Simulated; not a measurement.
# How long does r²SCAN take for C4H2Na?

C4H2Na has 7 atoms, and is taken here with a charge of −1 and with spin multiplicity 1. A run at the r²SCAN-D4/def2-SVPD level (114 basis functions) needed 2.2 s, on 2 threads of an Arm Neoverse V1. Every run below took under ten seconds.

Neighbour distances: Na–C 2.39 to 2.47 Å, C–C 1.24 to 1.65 Å, Na–H 1.65 Å, C–H 1.07 Å. Single points, computed with an electronic-structure code. Hardware for each run: 2 threads of an Arm Neoverse V1.

| Method | Basis | Energy (hartree) | Wall time | Notes |
| --- | --- | --- | --- | --- |
| r²SCAN-D4 | def2-SVPD (114 functions) | −315.40626 | 2.2 s | no search from other starts |
| HF | STO-3G (31 functions) | −310.14642 | 0.12 s |  |

No cost ratio is given, since the runs differ in settings.

The r²SCAN-D4/def2-SVPD run was launched with `dft run input.yaml --threads 2 --pin off --max-ram 4350MiB --events-out events.jsonl --progress --plain --runs-dir runs`.

Times are wall-clock times, each measured once on a host shared with other jobs, which makes it rough. The times of the program are those of a development build of December 2026. Unless noted, its times include a search for a lower state from other starts. The results hold for the settings shown, and need not be converged.
